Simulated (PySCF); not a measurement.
The cost of calculations on C7H10O

C7H10O (SMILES CCOC1C=CC=C1) has 18 atoms, and is taken here as neutral and with spin multiplicity 1. An NMR calculation at the mPW1PW91/pcSseg-1 level (186 basis functions) finished in 22 s in PySCF, on 1 thread of an Arm Neoverse V2. Every run below took under a minute.

Neighbour distances: C–O 1.40 to 1.41 Å, C–C 1.34 to 1.52 Å, C–H 1.07 to 1.11 Å. NMR calculations with field gradients, computed with PySCF 2.14.0 (with in-house routines). Settings: density fitting. Hardware for each run: 1 thread of an Arm Neoverse V2.

Method    Basis                     Mean C shielding (ppm)  Mean H shielding (ppm)  HOMO–LUMO gap (eV)  Wall time  Notes
OPBE      6-31G (92 functions)      103.9                   28.49                   3.66                11 s       continuum solvent, water; also a triplet excitation
mPW1PW91  pcSseg-1 (186 functions)  79.4                    27.49                   5.51                22 s

No ratio is drawn from the two times, since the runs differ in settings.

Times are wall-clock times, each measured once on a host shared with other jobs, which makes it rough. The results hold for the settings shown, and need not be converged.
